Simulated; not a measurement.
# Timings for Sr5Te5: PBE, PBE0 and more

Sr5Te5 has 10 atoms, and is taken here as neutral and with spin multiplicity 1. A run at the PBE0-D4/def2-TZVP level (415 basis functions) took 29 s, on 4 threads of an Intel Xeon Platinum 8488C (Sapphire Rapids).

Neighbour distances: Sr–Te 3.07 to 3.40 Å, Sr–Sr 3.74 to 4.83 Å. Single points, run with an electronic-structure code. Settings: def2-TZVP (415 functions); no search from other starts; core potential. Each run used 4 threads of an Intel Xeon Platinum 8488C (Sapphire Rapids).
- LDA (started from an earlier run): 7.0 s; energy −1491.96770 hartree, HOMO–LUMO gap 0.73 eV
- PBE-D4 (started from an earlier run): 11 s; energy −1494.36463 hartree, HOMO–LUMO gap 0.71 eV
- PBE0-D4: 29 s; energy −1494.44211 hartree, HOMO–LUMO gap 1.81 eV

No ratio to PBE-D4 is drawn for PBE0-D4, since the runs differ in settings.

The PBE0-D4 run was launched with `dft run in.yaml --threads 4 --pin off --events-out ev --progress --plain --max-ram 6963MiB`.

Each time is the wall time of a single run on a shared host, where other jobs can slow it. The times of the program are those of a development build of December 2026. The results hold for the settings shown, and need not be converged.
